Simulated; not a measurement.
# What r²SCAN and CCSD(T) cost for C5H8AlCl

C5H8AlCl (SMILES C[C]1=CC[CH2][Al]1[Cl]) has 15 atoms, and is taken here as neutral and with spin multiplicity 1. A run at the CCSD(T)/def2-SVP level (146 basis functions) needed 27 s, on 4 threads of an Arm Neoverse V1.

Neighbour distances: Al–Cl 2.11 Å, Al–C 1.93 to 1.95 Å, C–C 1.35 to 1.55 Å, C–H 1.10 to 1.11 Å. Single points, run with an electronic-structure code. Each run used 4 threads of an Arm Neoverse V1.

| Method | Basis | Energy (hartree) | Correlation energy (hartree) | Wall time | Notes |
| --- | --- | --- | --- | --- | --- |
| MP2 | def2-TZVPP (351 functions) | −896.65988 | −1.08979 | 10 s | 15 frozen orbitals |
| CCSD(T) | def2-SVP (146 functions) | −896.09137 | −0.97216 | 27 s | 15 frozen orbitals |

No cost ratio is given, since the runs differ in settings.

Another geometry was used too. Neighbour distances: Al–Cl 2.02 Å, Al–C 1.97 to 2.00 Å, C–C 1.34 to 1.54 Å, C–H 1.09 to 1.10 Å. Single point, computed with an electronic-structure code. Settings: def2-SVP (146 functions); no search from other starts. r²SCAN-D4 took 2.2 s on 4 threads of an Arm Neoverse V1. Result: energy −897.49847 hartree.

The CCSD(T)/def2-SVP run was launched with `dft run input.yaml --threads 4 --pin off --max-ram 7830MiB --events-out events.jsonl --progress --plain --runs-dir runs`.

Each time is the wall time of a single run on a shared host, where other jobs can slow it. The times of the program are those of a development build of December 2026. Unless noted, its times include a search for a lower state from other starts. Results belong to these settings; their convergence is not shown here.
